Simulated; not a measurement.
# How long does PBE0 take for Sn11PH22?

Sn11PH22 has 34 atoms, and is taken here with a charge of +1 and with spin multiplicity 3, which need not be its ground state. A run at the PBE0-D4/def2-TZVP level (719 basis functions) took 25 s, on one NVIDIA H100 GPU and 2 threads of an AMD EPYC 7R13 (Zen 3). Every run below took under a minute.

Neighbour distances: Sn–Sn 2.81 to 2.86 Å, Sn–P 2.56 to 2.78 Å, Sn–H 1.73 to 1.75 Å, P–H 1.44 Å. Single points, computed with an electronic-structure code. Settings: def2-TZVP (719 functions); unrestricted; no search from other starts; density fitting; core potential. Each run used one NVIDIA H100 GPU and 2 threads of an AMD EPYC 7R13 (Zen 3).
- PBE-D4 (started from an earlier run): 14 s; energy −2711.51357 hartree
- BHLYP-D4 (started from an earlier run): 20 s; energy −2710.95991 hartree
- PBE0-D4: 25 s; energy −2711.65978 hartree

No ratio to PBE-D4 is drawn for BHLYP-D4 or PBE0-D4, because of different settings or a start from an earlier run.

The PBE0-D4 run was launched with `dft run in.yaml --threads 2 --pin off --events-out ev --progress --plain --max-ram 32768MiB --backend cuda --devices 0, --max-vram 18GiB`.

Each time is the wall time of a single run on a host shared with other jobs, which makes it rough. Other jobs may have used the GPU too. The times of the program are those of a development build of December 2026. Results belong to these settings; their convergence is not shown here.
